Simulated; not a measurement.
# How long does RPA@PBE take for Si7Te8?

Si7Te8 has 15 atoms, and is taken here with a charge of −1 and with spin multiplicity 2. A run at the RPA@PBE/def2-SVP level (334 basis functions) finished in 9.5 s, on one NVIDIA H100 GPU and 2 threads of an AMD EPYC 7R13 (Zen 3), building on an earlier run.

Neighbour distances: Si–Te 2.36 to 2.78 Å, Si–Si 2.37 to 2.51 Å. Single points, run with an electronic-structure code. Settings: unrestricted; core potential. Hardware for each run: one NVIDIA H100 GPU and 2 threads of an AMD EPYC 7R13 (Zen 3).

| Method | Basis | Energy (hartree) | Correlation energy (hartree) | Wall time | Notes |
| --- | --- | --- | --- | --- | --- |
| PBE-D4 | def2-SVP (334 functions) | −4169.50444 | – | 4.0 s | no search from other starts; started from an earlier run |
| r²SCAN-D4 | def2-TZVP (659 functions) | −4171.92448 | – | 9.0 s | no search from other starts; density fitting; started from an earlier run |
| HSE06-D3(BJ)-ATM | def2-mTZVPP (477 functions) | −4170.48260 | – | 27 s | density fitting; also forces |
| PBE0-D4 | def2-SVP (334 functions) | −4169.79848 | – | 10 s | no search from other starts; started from an earlier run |
| ωB97M-V | def2-TZVP (659 functions) | −4170.88651 | – | 16 s | no search from other starts; density fitting; started from an earlier run |
| MP2 | def2-SVP (334 functions) | −4159.79127 | −1.61742 | 8.6 s | 67 frozen orbitals; no search from other starts; started from an earlier run |
| RPA@PBE | def2-SVP (334 functions) | −4160.52589 | −2.54324 | 9.5 s | 67 frozen orbitals; no search from other starts; started from an earlier run |

No ratio to PBE-D4/def2-SVP is drawn for the higher levels, because of different settings or a start from an earlier run.

The RPA@PBE/def2-SVP run was launched with `dft run in.yaml --threads 2 --pin off --events-out ev --progress --plain --max-ram 22528MiB --backend cuda --devices 0, --max-vram 18GiB`.

Each time is the wall time of a single run on a host shared with other jobs, which makes it rough. Other jobs may have used the GPU too. The program was a development build of December 2026, and later builds may differ in speed. Unless noted, its times include a search for a lower state from other starts. The results hold for the settings shown, and need not be converged.
